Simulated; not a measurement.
# C6H3FN2: results and run times by method

C6H3FN2 (SMILES N#Cc1ccc(F)nc1) has 12 atoms, and is taken here as neutral and with spin multiplicity 1. A run at the CCSD(T)/def2-SVP level (141 basis functions) finished in 42 s, on 2 threads of an Intel Xeon Platinum 8488C (Sapphire Rapids).

Neighbour distances: C–F 1.32 Å, C–N 1.16 to 1.33 Å, C–C 1.38 to 1.43 Å, C–H 1.09 Å. Single points, run with an electronic-structure code. Hardware for each run: 2 threads of an Intel Xeon Platinum 8488C (Sapphire Rapids).

| Method | Basis | Energy (hartree) | Correlation energy (hartree) | HOMO–LUMO gap (eV) | Dipole (D) | Wall time | Notes |
| --- | --- | --- | --- | --- | --- | --- | --- |
| PBE0 | def2-SVPD (207 functions) | −438.97763 | – | 6.19 | 2.88 | 6.9 s | also forces |
| MP2 | def2-TZVPP (321 functions) | −438.98897 | −1.53891 | – | – | 16 s | 9 frozen orbitals |
| CCSD(T) | def2-SVP (141 functions) | −438.27408 | −1.33021 | – | – | 42 s | 9 frozen orbitals |

No ratio to PBE0/def2-SVPD is drawn for MP2/def2-TZVPP or CCSD(T)/def2-SVP, since the runs differ in settings.

Another geometry was used too. Neighbour distances: C–F 1.33 Å, C–N 1.15 to 1.32 Å, C–C 1.38 to 1.41 Å, C–H 1.08 Å. Single point, computed with an electronic-structure code. Settings: def2-SVP (141 functions); no search from other starts. r²SCAN-D4 took 2.9 s on 2 threads of an Intel Xeon Platinum 8488C (Sapphire Rapids). Result: energy −439.20813 hartree, HOMO–LUMO gap 4.65 eV.

The CCSD(T)/def2-SVP run was launched with `dft run input.yaml --threads 2 --pin off --max-ram 5220MiB --events-out events.jsonl --progress --plain --runs-dir runs`.

Each time is the wall time of a single run on a shared host, where other jobs can slow it. The times of the program are those of a development build of December 2026. Unless noted, its times include a search for a lower state from other starts. Results belong to these settings; their convergence is not shown here.
